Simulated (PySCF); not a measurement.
# Timings for C13H13OP: KT3 and PBE0

C13H13OP (SMILES CP(=O)(c1ccccc1)c1ccccc1) has 28 atoms, and is taken here as neutral and with spin multiplicity 1. An NMR calculation at the PBE0/pcSseg-2 level (729 basis functions) took 1.8 min in PySCF, on 2 threads of an Arm Neoverse V1. Every run below took under five minutes.

Neighbour distances: P–O 1.50 Å, C–P 1.81 to 1.82 Å, C–C 1.39 to 1.40 Å, C–H 1.09 to 1.10 Å. NMR calculations, computed with PySCF 2.14.0 (with in-house routines). Settings: pcSseg-2 (729 functions); density fitting. Each one ran with 2 threads of an Arm Neoverse V1.

| Method | Mean C shielding (ppm) | Mean H shielding (ppm) | HOMO–LUMO gap (eV) | Wall time |
| --- | --- | --- | --- | --- |
| KT3 | 61.0 | 25.09 | 4.30 | 64 s |
| PBE0 | 52.6 | 24.73 | 6.23 | 1.8 min |

No cost ratio is given, since the runs differ in settings.

Times are wall-clock times, each measured once on a shared host, where other jobs can slow it. The results hold for the settings shown, and need not be converged.
